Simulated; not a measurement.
# What r²SCAN and CCSD(T) cost for C4H8F2O2

C4H8F2O2 (SMILES COC(F)(F)C(C)O) has 16 atoms, and is taken here as neutral and with spin multiplicity 1. A run at the CCSD(T)/def2-SVP level (152 basis functions) finished in 62 s, on 4 threads of an Arm Neoverse V1.

Neighbour distances include: C–F 1.35 to 1.36 Å, C–O 1.35 to 1.42 Å, C–C 1.51 to 1.53 Å, O–H 0.97 Å. Single points, run with an electronic-structure code. Each run used 4 threads of an Arm Neoverse V1.
- MP2 (def2-TZVPP, 360 functions; 8 frozen orbitals): 11 s; energy −506.60333 hartree, correlation energy −1.64962 hartree
- CCSD(T) (def2-SVP, 152 functions; 8 frozen orbitals): 62 s; energy −505.73264 hartree, correlation energy −1.38269 hartree

No ratio is drawn from the two times, since the runs differ in settings.

Another geometry was used too. Neighbour distances include: C–F 1.37 Å, C–O 1.34 to 1.43 Å, C–C 1.53 to 1.54 Å, O–H 0.97 Å. Single point, computed with an electronic-structure code. Settings: def2-SVP (152 functions); no search from other starts. r²SCAN-D4 took 2.3 s on 4 threads of an Arm Neoverse V1. Result: energy −506.74437 hartree.

The CCSD(T)/def2-SVP run was launched with `dft run input.yaml --threads 4 --pin off --max-ram 7830MiB --events-out events.jsonl --progress --plain --runs-dir runs`.

Times are wall-clock times, each measured once on a host shared with other jobs, which makes it rough. The program was a development build of December 2026, and later builds may differ in speed. Unless noted, its times include a search for a lower state from other starts. The results hold for the settings shown, and need not be converged.
